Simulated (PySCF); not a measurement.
# What CAM-B3LYP and PBE0 cost for NH3SO3

NH3SO3 has 8 atoms, and is taken here as neutral and with spin multiplicity 1. An NMR calculation at the PBE0/pcSseg-2 level (229 basis functions) needed 39 s in PySCF, on 1 thread of an Intel Xeon Platinum 8259CL (Cascade Lake). Every run below took under a minute.

Neighbour distances: S–O 1.45 Å, N–S 2.04 Å, N–H 1.02 Å. NMR calculation with field gradients, run with PySCF 2.14.0 (with in-house routines). Settings: pcSseg-2 (229 functions); density fitting. PBE0 took 39 s on 1 thread of an Intel Xeon Platinum 8259CL (Cascade Lake). Result: mean H shielding 27.33 ppm, HOMO–LUMO gap 7.55 eV.

Neighbour distances: S–O 1.45 Å, N–S 2.04 Å, N–H 1.02 Å. TDDFT calculation with polarisability, computed with PySCF 2.14.0 (with in-house routines). Settings: def2-SVPD (140 functions); density fitting. CAM-B3LYP (6 singlets and 2 triplets) took 17 s on 1 thread of an Arm Neoverse V1. Result: lowest singlet excitation 5.88 eV, HOMO–LUMO gap 9.78 eV.

Times are wall-clock times, each measured once on a shared host, where other jobs can slow it. The results hold for the settings shown, and need not be converged.
